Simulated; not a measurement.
# The cost of calculations on Sr4

Sr4 has 4 atoms, and is taken here with a charge of +1 and with spin multiplicity 2. A run at the CCSD(T)/def2-TZVP level (132 basis functions) took 2.2 min, on 4 threads of an Arm Neoverse V1, building on an earlier run. Every run below took under five minutes.

Neighbour distances: Sr–Sr 4.02 to 4.42 Å. Single points, run with an electronic-structure code. Settings: def2-TZVP (132 functions); unrestricted; no search from other starts; core potential; started from an earlier run. Hardware for each run: 4 threads of an Arm Neoverse V1.

| Method | Energy (hartree) | Correlation energy (hartree) | Wall time | Notes |
| --- | --- | --- | --- | --- |
| BLYP | −122.50226 | – | 3.8 s |  |
| PBE | −122.64339 | – | 3.0 s |  |
| r²SCAN | −122.67308 | – | 52 s |  |
| B3LYP | −122.68263 | – | 4.8 s |  |
| r²SCANh | −122.64343 | – | 58 s |  |
| ωB97X-V | −122.55617 | – | 43 s |  |
| PBE-QIDH | −122.39501 | – | 23 s | no frozen orbitals |
| RPA@PBE | −122.26512 | −1.03965 | 4.6 s | no frozen orbitals |
| CCSD(T) | −121.97915 | −0.71898 | 2.2 min | no frozen orbitals |

No ratio to PBE is drawn for the higher levels, because of different settings or a start from an earlier run. ⟨S²⟩ of the unrestricted determinant reaches 2.02, against 0.75 for a pure spin state. The T1 diagnostic reaches 0.079, so coupled cluster is less dependable here than usual.

The CCSD(T) run was launched with `dft run in.yaml --threads 4 --pin off --events-out ev --progress --plain --max-ram 3916MiB`.

Each time is the wall time of a single run on a host shared with other jobs, which makes it rough. The program was a development build of December 2026, and later builds may differ in speed. The results hold for the settings shown, and need not be converged.
